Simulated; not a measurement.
# Timings for Ta35N60H: PBEsol, HSE06 and more

The system is a supercell of composition Ta35N60H with a charge of −3 per cell. A run at the HSE06 level (96 atoms, 1×1×1 k mesh) needed 7.5 min, on 8 threads of an AMD EPYC 7R43 (Zen 3), building on an earlier run. Every run below took under ten minutes.

Cell: 96 atoms, edges of 11.632, 10.924 and 10.235 Å, angles of 90°, 90° and 110.8°, 12.67 Å³ per atom. Single points with forces, computed with an electronic-structure code. Settings: a 1×1×1 k mesh; spin-polarised; total moment held. Each one ran with 8 threads of an AMD EPYC 7R43 (Zen 3).

| Method | Basis | Gap (eV) | Largest force (eV/Å) | Net moment (μB) | Wall time | Notes |
| --- | --- | --- | --- | --- | --- | --- |
| PBEsol | PAW (an earlier set), 420 eV | 0.33 | 0.012 | 1.00 | 10 s | started from an earlier run |
| r²SCAN | PAW (an earlier set), 500 eV | 0.70 | 0.523 | 1.00 | 44 s |  |
| HSE06 | PAW (an earlier set), 420 eV | 1.44 | 0.953 | 1.00 | 7.5 min | started from an earlier run; also populations, field gradients and analysis of states |

No ratio to PBEsol is drawn for r²SCAN or HSE06, since the runs differ in settings. The gap is 1.11 eV wider with HSE06 than with PBEsol.

The HSE06 run was launched with `dft run input.yaml --threads 8 --pin off --max-ram 19783MiB --backend cpu --events-out ev --progress --plain --runs-dir out`.

Each time is the wall time of a single run on a shared host, where other jobs can slow it. The times of the program are those of a development build of December 2026. With spin, its times can include a search for a lower state. Gaps lie between the cell's highest filled and lowest empty level on the k mesh. The results hold for the settings shown, and need not be converged.
